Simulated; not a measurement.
# How long does CCSD(T) take for C6H6BN?

C6H6BN (SMILES BC1=C(C#N)C=CC1) has 14 atoms, and is taken here as neutral and with spin multiplicity 1. A run at the CCSD(T)/def2-SVP level (142 basis functions) finished in 20 s, on 2 threads of an Intel Xeon 6975P-C (Granite Rapids). Every run below took under a minute.

Neighbour distances include: C–N 1.16 Å, C–C 1.35 to 1.50 Å, B–C 1.53 Å, C–H 1.09 to 1.11 Å. Single points, computed with an electronic-structure code. Each run used 2 threads of an Intel Xeon 6975P-C (Granite Rapids).
- MP2 (def2-TZVPP, 332 functions; 8 frozen orbitals): 14 s; energy −311.11553 hartree, correlation energy −1.22310 hartree
- CCSD(T) (def2-SVP, 142 functions; 8 frozen orbitals): 20 s; energy −310.65592 hartree, correlation energy −1.10672 hartree

No ratio is drawn from the two times, since the runs differ in settings.

Another geometry was used too. Neighbour distances include: C–N 1.15 Å, C–C 1.34 to 1.50 Å, B–C 1.53 Å, C–H 1.07 to 1.09 Å. Single point, computed with an electronic-structure code. Settings: def2-SVP (142 functions); no search from other starts. r²SCAN-D4 took 1.9 s on 2 threads of an Intel Xeon 6975P-C (Granite Rapids). Result: energy −311.36525 hartree, HOMO–LUMO gap 3.16 eV.

The CCSD(T)/def2-SVP run was launched with `dft run input.yaml --threads 2 --pin off --max-ram 5220MiB --events-out events.jsonl --progress --plain --runs-dir runs`.

Times are wall-clock times, each measured once on a shared host, where other jobs can slow it. The program was a development build of December 2026, and later builds may differ in speed. Unless noted, its times include a search for a lower state from other starts. Results belong to these settings; their convergence is not shown here.
